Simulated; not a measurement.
Timings for ScS4: PBE and r²SCAN

The system is a crystal of composition ScS4. A run at the r²SCAN level (10 atoms, 6×6×6 k mesh) took 36 s, on 1 thread of an AMD EPYC 7R43 (Zen 3). Every run below took under a minute.

Cell: 10 atoms, space group P4/mcc, edges of 5.437, 5.437 and 6.903 Å, angles of 90°, 20.41 Å³ per atom. Single points with forces and stress, run with an electronic-structure code. Settings: no spin polarisation. Each run used 1 thread of an AMD EPYC 7R43 (Zen 3).

Method  Basis        k mesh  Gap (eV)  Pressure (GPa)  Largest force (eV/Å)  Wall time
PBE     PAW, 420 eV  4×4×4   none      0.0             0.070                 8.5 s
r²SCAN  PAW, 500 eV  6×6×6   none      −0.8            0.269                 36 s

No cost ratio is given, since the runs differ in settings.

The r²SCAN run was launched with:
    dft run input.yaml --threads 1 --pin off --max-ram 2560MiB --backend cpu --events-out ev --progress --plain --runs-dir out

Each time is the wall time of a single run on a shared host, where other jobs can slow it. The times of the program are those of a development build of December 2026. Results belong to these settings; their convergence is not shown here.
